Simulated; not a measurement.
C4H8OSi2: results and run times by method

C4H8OSi2 (SMILES OC1=C[SiH2]C=C1[SiH3]) has 15 atoms, and is taken here as neutral and with spin multiplicity 1. A run at the r²SCAN-D4/def2-SVP level (146 basis functions) needed 4.5 s, on 2 threads of an Arm Neoverse V1.

Neighbour distances include: Si–C 1.87 to 1.89 Å, C–O 1.36 Å, C–C 1.34 to 1.47 Å, Si–H 1.46 to 1.47 Å. Single points, run with an electronic-structure code. Each one ran with 2 threads of an Arm Neoverse V1.

Method     Basis                     Energy (hartree)  HOMO–LUMO gap (eV)  Wall time  Notes
r²SCAN-D4  def2-SVP (146 functions)  −810.86515        3.10                4.5 s      no search from other starts
HF         STO-3G (51 functions)     −799.28212        –                   0.36 s

No cost ratio is given, since the runs differ in settings.

The r²SCAN-D4/def2-SVP run was launched with:
    dft run input.yaml --threads 2 --pin off --max-ram 5220MiB --events-out events.jsonl --progress --plain --runs-dir runs

Times are wall-clock times, each measured once on a host shared with other jobs, which makes it rough. The program was a development build of December 2026, and later builds may differ in speed. Unless noted, its times include a search for a lower state from other starts. Results belong to these settings; their convergence is not shown here.
